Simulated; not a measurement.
# InH4: results and run times by method

InH4 has 5 atoms, and is taken here with a charge of −1 and with spin multiplicity 3, which need not be its ground state. A run at the CCSDT(Q)/def2-TZVPD level (92 basis functions) took 13 s, on one NVIDIA H100 GPU and 2 threads of an AMD EPYC 7R13 (Zen 3). Every run below took under five minutes.

Neighbour distances: In–H 1.79 Å. Single points, computed with an electronic-structure code. Settings: unrestricted; core potential.

| Method | Basis | Energy (hartree) | Correlation energy (hartree) | Wall time | Hardware | Notes |
| --- | --- | --- | --- | --- | --- | --- |
| PBE | def2-TZVPD (92 functions) | −192.40110 | – | 4.1 s | 1 thread, AMD EPYC 7R13 (Zen 3) |  |
| revPBE | def2-TZVPD (92 functions) | −192.46175 | – | 4.3 s | 1 thread, AMD EPYC 7R13 (Zen 3) |  |
| r²SCAN | def2-TZVPD (92 functions) | −192.47966 | – | 4.0 s | 1 thread, AMD EPYC 7R13 (Zen 3) |  |
| HF | def2-TZVPD (92 functions) | −191.36357 | – | 2.9 s | 1 thread, AMD EPYC 7R13 (Zen 3) |  |
| B3LYP | def2-TZVPD (92 functions) | −192.48327 | – | 4.9 s | 1 thread, AMD EPYC 7R13 (Zen 3) |  |
| PBE0 | def2-TZVPD (92 functions) | −192.39743 | – | 2.0 s | 1 thread, AMD EPYC 7R13 (Zen 3) |  |
| ωB97M-V | def2-TZVPD (92 functions) | −192.32009 | – | 8.5 s | 1 thread, AMD EPYC 7R13 (Zen 3) |  |
| B2PLYP | def2-TZVPD (92 functions) | −192.09825 | – | 3.6 s | 1 thread, AMD EPYC 7R13 (Zen 3) | 9 frozen orbitals |
| RPA@PBE | def2-TZVPD (92 functions) | −191.61148 | −0.27325 | 7.0 s | 1 thread, AMD EPYC 7R13 (Zen 3) | 9 frozen orbitals |
| CCSD(T) | def2-TZVPD (92 functions) | −191.51441 | −0.15083 | 19 s | 1 thread, AMD EPYC 7R13 (Zen 3) | 9 frozen orbitals |
| CCSDT | def2-mTZVP (48 functions) | −191.46925 | −0.11494 | 87 s | 1 thread, Arm Neoverse V2 | 9 frozen orbitals; also forces |
| CCSDT(Q) | def2-TZVPD (92 functions) | −191.51601 | −0.15242 | 13 s | 1 × NVIDIA H100 + 2 threads, AMD EPYC 7R13 (Zen 3) | 9 frozen orbitals |

No ratio to PBE/def2-TZVPD is drawn for the higher levels, because of different hardware or settings or searches for a lower state. The highest filled level lies above zero in at least one run, where the extra charge is then held only by the finite basis. CCSDT(Q)/def2-TZVPD lies 1.60 millihartree below CCSD(T)/def2-TZVPD.

Another geometry was used too. Neighbour distances: In–H 1.40 Å. Single points, run with an electronic-structure code. Settings: STO-3G (31 functions); unrestricted. Hardware for each run: 1 thread of an Arm Neoverse V1.

| Method | Energy (hartree) | Correlation energy (hartree) | Wall time | Notes |
| --- | --- | --- | --- | --- |
| PBE | −5686.10886 | – | 7.2 s |  |
| MP2 | −5684.57693 | −0.04598 | 1.1 s | 18 frozen orbitals |
| full CI | −5684.61388 | – | 3.6 s | 18 frozen orbitals |

No ratio to PBE is drawn for MP2 or full CI, because of searches for a lower state.

The CCSDT(Q)/def2-TZVPD run was launched with `dft run in.yaml --threads 2 --pin off --events-out ev --progress --plain --max-ram 24576MiB --backend cuda --devices 0, --max-vram 18GiB`.

Times are wall-clock times, each measured once on a host shared with other jobs, which makes it rough. Other jobs may have used the GPU too. The program was a development build of December 2026, and later builds may differ in speed. Unless noted, its times include a search for a lower state from other starts. Results belong to these settings; their convergence is not shown here.
